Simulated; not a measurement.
# Timings for CH8AlSi2: HF and r²SCAN

CH8AlSi2 has 12 atoms, and is taken here with a charge of +1 and with spin multiplicity 1. A run at the r²SCAN-D4/def2-SVP level (108 basis functions) finished in 1.9 s, on 2 threads of an Intel Xeon Platinum 8259CL (Cascade Lake). Every run below took under ten seconds.

Neighbour distances include: Al–Si 2.50 Å, Si–C 1.90 Å, Si–H 1.49 Å, Al–H 1.57 to 1.69 Å. Single points, computed with an electronic-structure code. Each run used 2 threads of an Intel Xeon Platinum 8259CL (Cascade Lake).
- r²SCAN-D4 (def2-SVP, 108 functions; no search from other starts): 1.9 s; energy −863.52652 hartree, HOMO–LUMO gap 1.40 eV
- HF (STO-3G, 40 functions): 0.26 s; energy −851.98193 hartree

No cost ratio is given, since the runs differ in settings.

The r²SCAN-D4/def2-SVP run was launched with `dft run input.yaml --threads 2 --pin off --max-ram 4350MiB --events-out events.jsonl --progress --plain --runs-dir runs`.

Each time is the wall time of a single run on a host shared with other jobs, which makes it rough. The program was a development build of December 2026, and later builds may differ in speed. Unless noted, its times include a search for a lower state from other starts. The results hold for the settings shown, and need not be converged.
